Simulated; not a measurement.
# How long does HSE06 take for GaBSb2?

The system is a crystal of composition GaBSb2. A run at the HSE06 level (8 atoms, 4×4×2 k mesh) needed 9.1 min, on 4 threads of an Intel Xeon at 2.5 GHz (Skylake/Cascade Lake). Every run below took under ten minutes.

Cell: 8 atoms, space group Cm, edges of 6.917, 6.917 and 7.044 Å, angles of 99.1°, 99.1° and 33.6°, 22.99 Å³ per atom. Single points with forces, stress and bands on a path, computed with an electronic-structure code. Settings: no spin polarisation. Hardware for each run: 4 threads of an Intel Xeon at 2.5 GHz (Skylake/Cascade Lake).
- PBE (plane waves to 420 eV with PAW; 6×6×4 mesh; also fields on a grid): 48 s; gap 0.14 eV, pressure 1.7 GPa, largest force 0.184 eV/Å
- r²SCAN (plane waves to 500 eV with PAW; 6×6×4 mesh): 55 s; gap 0.31 eV, pressure 0.0 GPa, largest force 0.002 eV/Å
- HSE06 (plane waves to 420 eV with PAW; 4×4×2 mesh): 9.1 min; gap 0.67 eV, pressure −0.5 GPa, largest force 0.164 eV/Å

No ratio to PBE is drawn for r²SCAN or HSE06, since the runs differ in settings.

Starting cell: 8 atoms, space group Cm, edges of 6.967, 6.967 and 7.111 Å, angles of 99°, 99° and 33.6°, 23.54 Å³ per atom. Relaxation of cell and atoms, run with an electronic-structure code. Settings: plane waves to 500 eV with PAW; a 6×6×4 k mesh; no spin polarisation. r²SCAN took 4.2 min on 4 threads of an Intel Xeon at 2.5 GHz (Skylake/Cascade Lake). Result: relaxed volume 22.99 Å³/atom, gap 0.31 eV.

The HSE06 run was launched with `dft run input.yaml --threads 4 --pin off --max-ram 6451MiB --backend cpu --events-out ev --progress --plain --runs-dir out`.

Each time is the wall time of a single run on a shared host, where other jobs can slow it. The times of the program are those of a development build of December 2026. Gaps are read on the k mesh, which can miss the band edges. Results belong to these settings; their convergence is not shown here.
